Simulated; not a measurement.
# What PBE and PBE0 cost for Cd13H30Te13

Cd13H30Te13 has 56 atoms, and is taken here as neutral and with spin multiplicity 3, which need not be its ground state. A run at the PBE0-D4/def2-TZVP level (1350 basis functions) finished in 89 s, on one NVIDIA H100 GPU and 11 threads of an AMD EPYC 7R13 (Zen 3). Every run below took under five minutes.

Neighbour distances: Cd–Te 2.81 to 3.52 Å, Cd–Cd 3.34 Å, Te–H 1.68 to 1.70 Å, Cd–H 1.68 to 2.08 Å. Single points, run with an electronic-structure code. Settings: def2-TZVP (1350 functions); unrestricted; no search from other starts; density fitting; core potential. Hardware for each run: one NVIDIA H100 GPU and 11 threads of an AMD EPYC 7R13 (Zen 3).
- PBE-D4 (started from an earlier run): 28 s; energy −5683.59145 hartree
- PBE0-D4: 89 s; energy −5683.70119 hartree

No cost ratio is given, since the runs differ in settings.

The PBE0-D4 run was launched with `dft run in.yaml --threads 11 --pin off --events-out ev --progress --plain --max-ram 110592MiB --backend cuda --devices 0, --max-vram 75GiB`.

Times are wall-clock times, each measured once on a shared host, where other jobs can slow it. The program was a development build of December 2026, and later builds may differ in speed. The results hold for the settings shown, and need not be converged.
